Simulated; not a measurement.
# CH7BS at 2 levels of theory: results, times and hardware

CH7BS has 10 atoms, and is taken here as neutral and with spin multiplicity 1. A geometry optimisation at the B3LYP-D4/6-31G* level (63 basis functions) finished in 39 s, on 1 thread of an Arm Neoverse V1.

Neighbour distances at the start include: B–S 1.86 Å, B–C 1.56 Å, S–H 1.35 Å, C–H 1.09 to 1.10 Å. No bond of normal length joins CH5BS and H2, which come within 2.23 Å. Geometry optimisation, computed with an electronic-structure code. Settings: 6-31G* (63 functions). B3LYP-D4 took 39 s on 1 thread of an Arm Neoverse V1. Result: energy −465.37159 hartree, dipole 1.53 D.

Neighbour distances at the start include: B–S 1.86 Å, B–C 1.57 Å, S–H 1.37 Å, C–H 1.11 Å. No bond of normal length joins CH5BS and H2, which come within 2.16 Å. Geometry optimisation, computed with an electronic-structure code. Settings: def2-SVP (81 functions). PBE took 53 s on 1 thread of an Arm Neoverse V2. Result: energy −464.89326 hartree, dipole 1.43 D.

The B3LYP-D4/6-31G* run was launched with `dft run input.yaml --threads 1 --pin off --max-ram 2048MiB --backend cpu --events-out ev --progress --plain --runs-dir out`.

Times are wall-clock times, each measured once on a host shared with other jobs, which makes it rough. The program was a development build of December 2026, and later builds may differ in speed. Unless noted, its times include a search for a lower state from other starts. The results hold for the settings shown, and need not be converged.
